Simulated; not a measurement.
C3H4AgBrN2 at 8 levels of theory: results, times and hardware

C3H4AgBrN2 has 11 atoms, and is taken here as neutral and with spin multiplicity 1. A run at the RPA@PBE/def2-TZVP level (267 basis functions) took 17 s, on 4 threads of an Arm Neoverse V1, building on an earlier run.

Neighbour distances include: Ag–Br 2.40 Å, Ag–N 2.14 Å, N–N 1.33 Å, C–N 1.33 to 1.35 Å. Single points, computed with an electronic-structure code. Settings: def2-TZVP (267 functions); no search from other starts; core potential; started from an earlier run. Each one ran with 4 threads of an Arm Neoverse V1.

Method     Energy (hartree)  Correlation energy (hartree)  HOMO–LUMO gap (eV)  Dipole (D)  Wall time  Notes
PBE-D4     −2946.89052       –                             3.22                9.92        6.0 s      also forces
revPBE-D4  −2947.33211       –                             3.23                –           5.5 s
B97M-V     −2947.03595       –                             3.71                –           22 s
r²SCAN-D4  −2947.43735       –                             3.59                –           11 s
HF         −2943.49542       –                             10.78               –           9.0 s
PBE0-D4    −2946.96734       –                             5.28                –           9.5 s
MP2        −2945.13527       −1.63979                      –                   –           10 s       14 frozen orbitals
RPA@PBE    −2945.79138       −2.38157                      –                   –           17 s       14 frozen orbitals

No ratio to PBE-D4 is drawn for the higher levels, since the runs differ in settings.

The RPA@PBE run was launched with:
    dft run in.yaml --threads 4 --pin off --events-out ev --progress --plain --max-ram 4787MiB

Times are wall-clock times, each measured once on a host shared with other jobs, which makes it rough. The times of the program are those of a development build of December 2026. The results hold for the settings shown, and need not be converged.
